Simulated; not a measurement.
# CH4FLiSi: results and run times by method

CH4FLiSi has 8 atoms, and is taken here as neutral and with spin multiplicity 3, which need not be its ground state. A run at the PBE0/def2-TZVPD level (173 basis functions) finished in 41 s, on 1 thread of an Intel Xeon at 2.5 GHz (Skylake/Cascade Lake). Every run below took under a minute.

Neighbour distances include: Si–F 1.75 Å, Si–C 1.79 Å, Li–Si 2.52 Å, Li–F 1.81 Å. Single point, computed with an electronic-structure code. Settings: def2-TZVPD (173 functions); unrestricted. PBE0 took 41 s on 1 thread of an Intel Xeon at 2.5 GHz (Skylake/Cascade Lake). Result: energy −437.08059 hartree.

Another geometry was used too. Neighbour distances include: Si–F 1.74 Å, Si–C 1.84 Å, Li–Si 2.62 Å, Li–F 1.90 Å. Single point, computed with an electronic-structure code. Settings: def2-SVP (75 functions); unrestricted; no search from other starts. r²SCAN-D4 took 8.1 s on 1 thread of an Intel Xeon at 2.5 GHz (Skylake/Cascade Lake). Result: energy −436.98353 hartree.

The PBE0/def2-TZVPD run was launched with `dft run input.yaml --threads 1 --pin off --max-ram 2610MiB --events-out events.jsonl --progress --plain --runs-dir runs`.

Times are wall-clock times, each measured once on a shared host, where other jobs can slow it. The program was a development build of December 2026, and later builds may differ in speed. Unless noted, its times include a search for a lower state from other starts. The results hold for the settings shown, and need not be converged.
